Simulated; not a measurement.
# GaGeNH3 at 4 levels of theory: results, times and hardware

GaGeNH3 has 6 atoms, and is taken here as neutral and with spin multiplicity 2. A run at the CCSD(T)/def2-SVP level (93 basis functions) needed 23 s, on 1 thread of an Intel Xeon 6975P-C (Granite Rapids). Every run below took under a minute.

Neighbour distances include: Ga–Ge 2.98 Å, Ge–N 2.07 Å, Ga–N 2.14 Å, Ge–H 1.71 Å. Single points, run with an electronic-structure code. Settings: unrestricted. Each one ran with 1 thread of an Intel Xeon 6975P-C (Granite Rapids).

| Method | Basis | Energy (hartree) | Correlation energy (hartree) | Dipole (D) | Wall time | Notes |
| --- | --- | --- | --- | --- | --- | --- |
| PBE0 | def2-TZVPD (172 functions) | −4057.85583 | – | 2.45 | 9.9 s | also forces |
| MP2 | def2-TZVPP (169 functions) | −4055.49138 | −0.65686 | – | 11 s | 19 frozen orbitals |
| CCSD(T) | def2-SVP (93 functions) | −4054.86915 | −0.61541 | – | 23 s | 19 frozen orbitals |

No ratio to PBE0/def2-TZVPD is drawn for MP2/def2-TZVPP or CCSD(T)/def2-SVP, since the runs differ in settings.

Another geometry was used too. Neighbour distances include: Ga–Ge 2.65 Å, Ge–N 2.08 Å, Ga–N 2.18 Å, Ge–H 1.69 Å. Single point, run with an electronic-structure code. Settings: def2-SVP (93 functions); unrestricted; no search from other starts. r²SCAN-D4 took 3.3 s on 1 thread of an Intel Xeon 6975P-C (Granite Rapids). Result: energy −4057.81428 hartree.

The CCSD(T)/def2-SVP run was launched with `dft run input.yaml --threads 1 --pin off --max-ram 2610MiB --events-out events.jsonl --progress --plain --runs-dir runs`.

Times are wall-clock times, each measured once on a shared host, where other jobs can slow it. The times of the program are those of a development build of December 2026. Unless noted, its times include a search for a lower state from other starts. The results hold for the settings shown, and need not be converged.
